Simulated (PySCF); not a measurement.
# NoF2 at 2 levels of theory: results, times and hardware

NoF2 has 3 atoms, and is taken here as neutral and with spin multiplicity 1. A run at the CAM-B3LYP level (115 basis functions) took 9.2 s in PySCF, on 2 threads of an Arm Neoverse V2, building on an earlier run. Every run below took under ten seconds.

Neighbour distances: No–F 2.05 Å. Single points with forces, computed with PySCF 2.14.0. Settings: No Stuttgart RSC 1997 with ECP60, F def2-SVP (115 functions); density fitting; started from an earlier run. Hardware for each run: 2 threads of an Arm Neoverse V2.

| Method | Energy (hartree) | HOMO–LUMO gap (eV) | Dipole (D) | Wall time |
| --- | --- | --- | --- | --- |
| TPSS | −1148.17849 | 1.72 | 5.92 | 8.7 s |
| CAM-B3LYP | −1148.02162 | 6.68 | 6.37 | 9.2 s |

No ratio is drawn from the two times, because of a start from an earlier run.

The CAM-B3LYP run was launched with `OMP_NUM_THREADS=2 python run.py`.

Times are wall-clock times, each measured once on a host shared with other jobs, which makes it rough. The results hold for the settings shown, and need not be converged.
